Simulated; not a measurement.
Timings for LuCoGaO4: PBE and r²SCAN

The system is a periodic cell of composition LuCoGaO4. A run at the r²SCAN level (21 atoms, 3×3×2 shifted k mesh) finished in 36 s, on 8 threads of an Arm Neoverse V2. Every run below took under five minutes.

Starting cell: 21 atoms, space group P1, edges of 5.955, 5.955 and 8.716 Å, angles of 83.5°, 76.8° and 60°, 12.41 Å³ per atom. Relaxation of the atoms, run with an electronic-structure code. Further output: populations. Settings: plane waves to 420 eV with PAW; a 3×3×2 shifted k mesh; spin-polarised. PBE+U (U = 3.32 eV on Co) took 2.1 min on 8 threads of an Arm Neoverse V2. Result: gap 1.95 eV, net moment 9.00 μB.

Another cell: 21 atoms, space group R3m, edges of 5.877, 5.877 and 8.610 Å, angles of 83.5°, 76.8° and 60°, 11.94 Å³ per atom. Single point with forces, stress, populations and fields on a grid, computed with an electronic-structure code. Settings: plane waves to 500 eV with PAW; a 3×3×2 shifted k mesh; spin-polarised. r²SCAN took 36 s on 8 threads of an Arm Neoverse V2. Result: gap 1.27 eV, pressure 0.0 GPa, net moment 9.00 μB.

The r²SCAN run was launched with:
    dft run input.yaml --threads 8 --pin off --max-ram 14336MiB --backend cpu --events-out ev --progress --plain --runs-dir out

Each time is the wall time of a single run on a shared host, where other jobs can slow it. The times of the program are those of a development build of December 2026. Gaps are read on the k mesh, which can miss the band edges. Some runs may not have reached the lowest state. The results hold for the settings shown, and need not be converged.
